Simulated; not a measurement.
# The cost of calculations on Al2H4F2

Al2H4F2 has 8 atoms, and is taken here as neutral and with spin multiplicity 1. A run at the r²SCAN-D4/def2-SVP level (84 basis functions) took 2.4 s, on 2 threads of an Intel Xeon Platinum 8259CL (Cascade Lake). Every run below took under ten seconds.

Neighbour distances: Al–Al 2.55 Å, Al–F 1.67 Å, Al–H 1.58 to 1.59 Å, F–H 0.95 Å. No bond of normal length joins Al2H3F and HF, which come within 2.23 Å. Single points, run with an electronic-structure code. Each one ran with 2 threads of an Intel Xeon Platinum 8259CL (Cascade Lake).

| Method | Basis | Energy (hartree) | HOMO–LUMO gap (eV) | Wall time | Notes |
| --- | --- | --- | --- | --- | --- |
| r²SCAN-D4 | def2-SVP (84 functions) | −686.52294 | 4.25 | 2.4 s | no search from other starts |
| HF | STO-3G (32 functions) | −676.38631 | – | 0.37 s |  |

No cost ratio is given, since the runs differ in settings.

The r²SCAN-D4/def2-SVP run was launched with `dft run input.yaml --threads 2 --pin off --max-ram 5220MiB --events-out events.jsonl --progress --plain --runs-dir runs`.

Each time is the wall time of a single run on a shared host, where other jobs can slow it. The times of the program are those of a development build of December 2026. Unless noted, its times include a search for a lower state from other starts. The results hold for the settings shown, and need not be converged.
